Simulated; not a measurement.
# GeSiNH6F: results and run times by method

GeSiNH6F (SMILES [NH2][GeH2][SiH2]F) has 10 atoms, and is taken here as neutral and with spin multiplicity 1. A run at the CCSD(T)/def2-TZVPP level (236 basis functions) took 2.9 min, on 4 threads of an Arm Neoverse V1. Every run below took under five minutes.

Neighbour distances include: Ge–Si 2.38 Å, Ge–N 1.85 Å, Si–F 1.60 Å, Ge–H 1.54 to 1.55 Å. Single points, computed with an electronic-structure code. Each one ran with 4 threads of an Arm Neoverse V1.

| Method | Basis | Energy (hartree) | Correlation energy (hartree) | HOMO–LUMO gap (eV) | Dipole (D) | Wall time | Notes |
| --- | --- | --- | --- | --- | --- | --- | --- |
| PBE-D4 | def2-TZVPP (236 functions) | −2524.21507 | – | 4.69 | 2.07 | 2.5 s | also forces |
| r²SCAN-D4 | def2-TZVPP (236 functions) | −2524.73940 | – | 5.33 | 2.11 | 4.8 s | also forces |
| PBE0-D4 | def2-TZVPP (236 functions) | −2524.30502 | – | 6.96 | – | 3.2 s |  |
| ωB97M-V | def2-TZVPP (236 functions) | −2524.64974 | – | 11.00 | 2.18 | 12 s | also forces |
| ωB97X-V | def2-TZVPP (236 functions) | −2524.56001 | – | 11.42 | – | 8.0 s |  |
| B2PLYP | def2-TZVPP (236 functions) | −2524.25887 | – | – | – | 5.5 s | 16 frozen orbitals |
| MP2 | def2-QZVPP (453 functions) | −2523.05794 | −1.16398 | – | – | 23 s | 16 frozen orbitals |
| CCSD(T) | def2-TZVPP (236 functions) | −2522.74778 | −0.91302 | – | – | 2.9 min | 16 frozen orbitals |

At the same numerical settings on the same kind of machine, r²SCAN-D4/def2-TZVPP took about 1.9 times as long as PBE-D4/def2-TZVPP, and ωB97M-V/def2-TZVPP about 4.7 times. No ratio to PBE-D4/def2-TZVPP is drawn for the other higher levels, since the runs differ in settings.

The CCSD(T)/def2-TZVPP run was launched with `dft run in.yaml --threads 4 --pin off --events-out ev --progress --plain --max-ram 10444MiB`.

Times are wall-clock times, each measured once on a shared host, where other jobs can slow it. The times of the program are those of a development build of December 2026. Unless noted, its times include a search for a lower state from other starts. The results hold for the settings shown, and need not be converged.
